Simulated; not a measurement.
# Timings for C2H5NSi: LDA, CCSD(T) and more

C2H5NSi has 9 atoms, and is taken here as neutral and with spin multiplicity 1. A run at the CCSD(T)/def2-TZVPP level (205 basis functions) needed 1.8 min, on 2 threads of an Arm Neoverse N1. Every run below took under five minutes.

Neighbour distances include: Si–N 1.78 Å, Si–C 1.84 to 2.20 Å, C–N 1.41 Å, C–C 1.35 Å. Single points, run with an electronic-structure code. Each one ran with 2 threads of an Arm Neoverse N1.

| Method | Basis | Energy (hartree) | Correlation energy (hartree) | HOMO–LUMO gap (eV) | Dipole (D) | Wall time | Notes |
| --- | --- | --- | --- | --- | --- | --- | --- |
| LDA | def2-TZVPP (205 functions) | −421.14906 | – | 4.17 | – | 2.2 s |  |
| revPBE-D4 | def2-TZVPP (205 functions) | −423.41378 | – | 4.25 | – | 3.9 s |  |
| B97M-V | def2-TZVPP (205 functions) | −423.41232 | – | 4.72 | – | 16 s |  |
| r²SCAN-D4 | def2-TZVPP (205 functions) | −423.38781 | – | 4.66 | 1.13 | 9.0 s | also forces |
| BHLYP-D4 | def2-TZVPP (205 functions) | −423.41687 | – | 8.15 | – | 5.0 s |  |
| HSE06-D4 | def2-TZVPP (205 functions) | −423.20083 | – | 5.52 | – | 5.5 s |  |
| PBE0-D4 | def2-TZVPP (205 functions) | −423.21520 | – | 6.30 | – | 5.5 s |  |
| B2PLYP | def2-TZVPP (205 functions) | −423.25589 | – | – | – | 10 s | 8 frozen orbitals |
| MP2 | def2-QZVPP (391 functions) | −422.76097 | −0.68807 | – | – | 36 s | 8 frozen orbitals |
| RPA@PBE | def2-TZVPP (205 functions) | −423.08195 | −1.07195 | – | – | 9.0 s | 8 frozen orbitals |
| CCSD(T) | def2-TZVPP (205 functions) | −422.76365 | −0.70621 | – | – | 1.8 min | 8 frozen orbitals |

At the same numerical settings on the same kind of machine, B2PLYP/def2-TZVPP took about 4.5 times as long as LDA/def2-TZVPP, RPA@PBE/def2-TZVPP about 4.1 times and CCSD(T)/def2-TZVPP about 49 times. No ratio to LDA/def2-TZVPP is drawn for r²SCAN-D4/def2-TZVPP or MP2/def2-QZVPP, since the runs differ in settings.

The CCSD(T)/def2-TZVPP run was launched with `dft run in.yaml --threads 2 --pin off --events-out ev --progress --plain --max-ram 4352MiB`.

Times are wall-clock times, each measured once on a shared host, where other jobs can slow it. The times of the program are those of a development build of December 2026. Unless noted, its times include a search for a lower state from other starts. The results hold for the settings shown, and need not be converged.
